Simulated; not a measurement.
# What HF and r²SCAN cost for LiGeH3Te

LiGeH3Te has 6 atoms, and is taken here as neutral and with spin multiplicity 1. A run at the r²SCAN-D4/def2-SVP level (82 basis functions) finished in 2.0 s, on 2 threads of an Intel Xeon at 2.7 GHz. Every run below took under ten seconds.

Neighbour distances include: Ge–Te 2.49 Å, Li–Te 2.71 Å, Li–Ge 2.80 Å, Te–H 1.66 Å. Single points, computed with an electronic-structure code. Each one ran with 2 threads of an Intel Xeon at 2.7 GHz.
- r²SCAN-D4 (def2-SVP, 82 functions; no search from other starts; core potential): 2.0 s; energy −2354.10921 hartree
- HF (STO-3G, 53 functions): 0.75 s; energy −8607.93095 hartree

No cost ratio is given, since the runs differ in settings.

The r²SCAN-D4/def2-SVP run was launched with `dft run input.yaml --threads 2 --pin off --max-ram 4350MiB --events-out events.jsonl --progress --plain --runs-dir runs`.

Times are wall-clock times, each measured once on a shared host, where other jobs can slow it. The program was a development build of December 2026, and later builds may differ in speed. Unless noted, its times include a search for a lower state from other starts. The results hold for the settings shown, and need not be converged.
